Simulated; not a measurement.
# How long does r²SCAN take for CH5AlSiZn?

CH5AlSiZn has 9 atoms, and is taken here as neutral and with spin multiplicity 1. A run at the r²SCAN-D4/def2-SVP level (106 basis functions) took 2.5 s, on 2 threads of an Intel Xeon Platinum 8259CL (Cascade Lake). Every run below took under ten seconds.

Neighbour distances include: Zn–Si 2.42 Å, Zn–Al 2.74 Å, Zn–C 2.28 Å, Al–Si 2.43 Å. No bond of normal length joins CH3AlSiZn, H and H, which come within 0.81 Å. Single points, run with an electronic-structure code. Each one ran with 2 threads of an Intel Xeon Platinum 8259CL (Cascade Lake).
- r²SCAN-D4 (def2-SVP, 106 functions; no search from other starts): 2.5 s; energy −2351.72125 hartree, HOMO–LUMO gap 0.61 eV
- HF (STO-3G, 46 functions): 4.5 s; energy −2322.05300 hartree

No cost ratio is given, since the runs differ in settings.

The r²SCAN-D4/def2-SVP run was launched with `dft run input.yaml --threads 2 --pin off --max-ram 4350MiB --events-out events.jsonl --progress --plain --runs-dir runs`.

Each time is the wall time of a single run on a shared host, where other jobs can slow it. The program was a development build of December 2026, and later builds may differ in speed. Unless noted, its times include a search for a lower state from other starts. Results belong to these settings; their convergence is not shown here.
